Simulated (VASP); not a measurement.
# What PBEsol and r²SCAN cost for Zn2C

The system is a periodic cell of composition Zn2C. A run at the r²SCAN level (24 atoms, 2×2×2 k mesh) finished in 29 min in VASP, with 1 MPI rank on an Intel Xeon.

Cell: 24 atoms, space group P1, edges of 7.295 Å, angles of 60°, 11.44 Å³ per atom. Single point with forces and stress, run with VASP 6.6.1. Settings: plane waves to 520 eV with PAW (C, Zn); a 2×2×2 k mesh; no spin polarisation. r²SCAN took 29 min with 1 MPI rank on an Intel Xeon. Result: gap 0.11 eV, pressure 0.5 GPa, largest force 0.789 eV/Å.

The forces show that the atoms are well away from equilibrium. The time of r²SCAN includes a first step with PBE, which took 11 min.

Another cell: 24 atoms, space group P1, edges of 7.383 Å, angles of 60°, 11.86 Å³ per atom. Single point with forces, stress and fields on a grid, computed with VASP 6.6.1. Settings: plane waves to 520 eV with PAW (C, Zn); a 2×2×2 k mesh; no spin polarisation. PBEsol took 9.9 min with 1 MPI rank on an Intel Xeon 6975P-C (Granite Rapids). Result: gap 0.16 eV, pressure −0.9 GPa, largest force 1.806 eV/Å.

The forces show that the atoms are well away from equilibrium. A busy host probably lengthened the run of PBEsol.

Each step of the r²SCAN run was launched with `mpirun -np 1 vasp_std > vasp.out`.

Times are wall-clock times, each measured once on a host shared with other jobs, which makes it rough. Gaps are read on the k mesh, which can miss the band edges. The results hold for the settings shown, and need not be converged.
